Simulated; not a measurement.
C2H11B2N: results and run times by method

C2H11B2N (SMILES CB[NH2+][BH2-]C) has 16 atoms, and is taken here as neutral and with spin multiplicity 1. A run at the r²SCAN-D4/def2-SVP level (125 basis functions) finished in 2.4 s, on 2 threads of an Arm Neoverse V1. Every run below took under ten seconds.

Neighbour distances include: B–N 1.43 to 1.76 Å, B–C 1.57 to 1.62 Å, N–H 1.01 Å, C–H 1.09 Å. Single points, computed with an electronic-structure code. Hardware for each run: 2 threads of an Arm Neoverse V1.

Method     Basis                     Energy (hartree)  Wall time  Notes
r²SCAN-D4  def2-SVP (125 functions)  −187.05341        2.4 s      no search from other starts
HF         STO-3G (36 functions)     −183.75521        0.20 s

No cost ratio is given, since the runs differ in settings.

The r²SCAN-D4/def2-SVP run was launched with:
    dft run input.yaml --threads 2 --pin off --max-ram 4350MiB --events-out events.jsonl --progress --plain --runs-dir runs

Times are wall-clock times, each measured once on a shared host, where other jobs can slow it. The program was a development build of December 2026, and later builds may differ in speed. Unless noted, its times include a search for a lower state from other starts. The results hold for the settings shown, and need not be converged.
